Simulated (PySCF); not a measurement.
# C3H5BN at 2 levels of theory: results, times and hardware

C3H5BN (SMILES C=C[BH2-]C#N) has 10 atoms, and is taken here with a charge of −1 and with spin multiplicity 1. An NMR calculation at the PBE0/pcSseg-1 level (110 basis functions) took 4.6 s in PySCF, on 1 thread of an Arm Neoverse V2.

Neighbour distances include: C–N 1.16 Å, C–C 1.32 Å, B–C 1.56 to 1.62 Å, C–H 1.08 to 1.09 Å. NMR calculations, computed with PySCF 2.14.0 (with in-house routines). Settings: density fitting. Each run used 1 thread of an Arm Neoverse V2.

| Method | Basis | Mean C shielding (ppm) | Mean H shielding (ppm) | HOMO–LUMO gap (eV) | Wall time |
| --- | --- | --- | --- | --- | --- |
| OLYP | def2-SVP (95 functions) | 64.9 | 28.04 | 5.46 | 6.2 s |
| PBE0 | pcSseg-1 (110 functions) | 42.8 | 27.74 | 7.57 | 4.6 s |

No cost ratio is given, since the runs differ in settings.

Each time is the wall time of a single run on a shared host, where other jobs can slow it. Results belong to these settings; their convergence is not shown here.
